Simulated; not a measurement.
# The cost of calculations on CrAl31P32

The system is a supercell of composition CrAl31P32. A run at the HSE06 level (64 atoms, 1×1×1 shifted k mesh) needed 23 s, on one NVIDIA GB200 GPU and 8 threads of an Arm Neoverse V2. Every run below took under a minute.

Cell: 64 atoms, edges of 10.940 Å, angles of 90°, 20.46 Å³ per atom. Single points with forces and populations, run with an electronic-structure code. Settings: plane waves to 420 eV with PAW; spin-polarised.
- PBE (1×1×1 shifted mesh; symmetry off; also analysis of states): 11 s on one NVIDIA H100 GPU and 2 threads of an AMD EPYC 7R13 (Zen 3); gap 0.42 eV, largest force 0.170 eV/Å, net moment 3.00 μB
- PBEsol (2×2×2 shifted mesh; also stress): 30 s on one NVIDIA H100 GPU and 2 threads of an AMD EPYC 7R13 (Zen 3); gap 0.14 eV, largest force 0.204 eV/Å, net moment 3.00 μB
- HSE06 (1×1×1 shifted mesh; symmetry off; also analysis of states): 23 s on one NVIDIA GB200 GPU and 8 threads of an Arm Neoverse V2; largest force 0.655 eV/Å

No ratio to PBE is drawn for HSE06, since the runs differ in hardware and settings. At one k point in this cell, the results of HSE06 may be off.

The HSE06 run was launched with `dft run in.yaml --threads 8 --pin off --max-ram 118750MiB --runs-dir r --events-out ev --progress --plain --backend cuda --devices 0, --max-vram 170GiB`.

Times are wall-clock times, each measured once on a shared host, where other jobs can slow it. Other jobs may have used the GPU too. The times of the program are those of a development build of December 2026. With spin, its times can include a search for a lower state. Gaps lie between the cell's highest filled and lowest empty level on the k mesh. Results belong to these settings; their convergence is not shown here.
